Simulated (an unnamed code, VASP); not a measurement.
# MgBe3: results and run times by method

The system is a periodic cell of composition MgBe3. A relaxation of cell and atoms at the r²SCAN-D3(BJ) level (4 atoms, 16×16×16 k mesh) finished in 14 min in VASP, with 1 MPI rank on an Intel Xeon.

Starting cell: 4 atoms, edges of 3.965 Å, angles of 120.1°, 120.1° and 89.8°, 11.00 Å³ per atom. Relaxation of cell and atoms, run with VASP 6.6.1. Settings: plane waves to 660 eV with PAW (Be, Mg); a 16×16×16 k mesh; no spin polarisation. r²SCAN-D3(BJ) took 14 min with 1 MPI rank on an Intel Xeon. Result: relaxed volume 10.67 Å³/atom, no gap.

The time of r²SCAN-D3(BJ) includes a first relaxation with PBE, which took 1.8 min.

Starting cell: 4 atoms, space group I4/mmm, edges of 4.601 Å, angles of 135.6°, 135.6° and 64.7°, 11.78 Å³ per atom. Relaxation of cell and atoms, run with the unnamed code. Settings: plane waves to 420 eV with PAW; an 18×18×18 k mesh; no spin polarisation; PBE. Result: relaxed volume 11.00 Å³/atom, no gap.

Each step of the r²SCAN-D3(BJ) run was launched with `mpirun -np 1 vasp_std > vasp.out`.

Times are wall-clock times, each measured once on a shared host, where other jobs can slow it. The results hold for the settings shown, and need not be converged.
